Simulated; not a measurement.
# What LDA and r²SCAN cost for Mg3Yb

The system is a crystal of composition Mg3Yb. A run at the r²SCAN level (4 atoms, 8×8×8 k mesh) needed 14 s, on 2 threads of an Arm Neoverse V2. Every run below took under a minute.

Cell: 4 atoms, space group Pm-3m, edges of 4.722 Å, angles of 90°, 26.32 Å³ per atom. Single points with forces, stress and populations, run with an electronic-structure code. Settings: an 8×8×8 k mesh; no spin polarisation. Each one ran with 2 threads of an Arm Neoverse V2.

| Method | Basis | Gap (eV) | Pressure (GPa) | Wall time | Notes |
| --- | --- | --- | --- | --- | --- |
| LDA | PAW, 420 eV | none | −2.5 | 4.4 s |  |
| PBEsol | PAW, 420 eV | none | −1.0 | 4.3 s |  |
| r²SCAN | PAW, 500 eV | none | −0.5 | 14 s | also fields on a grid |

No ratio to LDA is drawn for r²SCAN, since the runs differ in settings.

The r²SCAN run was launched with `dft run input.yaml --threads 2 --pin off --max-ram 2662MiB --backend cpu --events-out ev --progress --plain --runs-dir out`.

Times are wall-clock times, each measured once on a host shared with other jobs, which makes it rough. The times of the program are those of a development build of December 2026. Results belong to these settings; their convergence is not shown here.
